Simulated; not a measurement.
# The cost of calculations on Au13H12

Au13H12 has 25 atoms, and is taken here with a charge of +1 and with spin multiplicity 3, which need not be its ground state. A run at the PBE0-D4/def2-TZVP level (592 basis functions) needed 16 s, on one NVIDIA H100 GPU and 2 threads of an AMD EPYC 7R13 (Zen 3). Every run below took under a minute.

Neighbour distances: Au–Au 2.66 to 3.31 Å, Au–H 1.59 to 1.97 Å. Single points, run with an electronic-structure code. Settings: def2-TZVP (592 functions); unrestricted; no search from other starts; density fitting; core potential. Each one ran with one NVIDIA H100 GPU and 2 threads of an AMD EPYC 7R13 (Zen 3).
- PBE-D4 (started from an earlier run): 13 s; energy −1772.51046 hartree
- PBE0-D4: 16 s; energy −1771.85629 hartree

No ratio is drawn from the two times, since the runs differ in settings.

The PBE0-D4 run was launched with `dft run in.yaml --threads 2 --pin off --events-out ev --progress --plain --max-ram 32768MiB --backend cuda --devices 0, --max-vram 18GiB`.

Times are wall-clock times, each measured once on a host shared with other jobs, which makes it rough. Other jobs may have used the GPU too. The program was a development build of December 2026, and later builds may differ in speed. Results belong to these settings; their convergence is not shown here.
